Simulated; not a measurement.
# How long does CCSD(T) take for C2H8B?

C2H8B (SMILES C[BH2-]C) has 11 atoms, and is taken here with a charge of −1 and with spin multiplicity 3, which need not be its ground state. A run at the CCSD(T)/def2-SVPD level (124 basis functions) finished in 31 s, on 2 threads of an Arm Neoverse V2. Every run below took under a minute.

Neighbour distances: B–C 1.58 Å, C–H 1.11 Å, B–H 1.29 Å. Single points, computed with an electronic-structure code. Settings: unrestricted. Each run used 2 threads of an Arm Neoverse V2.
- MP2 (def2-TZVPPD, 247 functions; 3 frozen orbitals): 12 s; energy −105.47732 hartree, correlation energy −0.49547 hartree
- CCSD(T) (def2-SVPD, 124 functions; 3 frozen orbitals): 31 s; energy −105.34311 hartree, correlation energy −0.49436 hartree

No cost ratio is given, since the runs differ in settings.

Another geometry was used too. Neighbour distances: B–C 1.65 Å, C–H 1.11 Å, B–H 1.26 Å. Single point, run with an electronic-structure code. Settings: def2-TZVPD (183 functions); unrestricted. PBE0 took 23 s on 2 threads of an Arm Neoverse V2. Result: energy −105.61583 hartree.

The CCSD(T)/def2-SVPD run was launched with `dft run input.yaml --threads 2 --pin off --max-ram 4350MiB --events-out events.jsonl --progress --plain --runs-dir runs`.

Times are wall-clock times, each measured once on a shared host, where other jobs can slow it. The times of the program are those of a development build of December 2026. Unless noted, its times include a search for a lower state from other starts. Results belong to these settings; their convergence is not shown here.
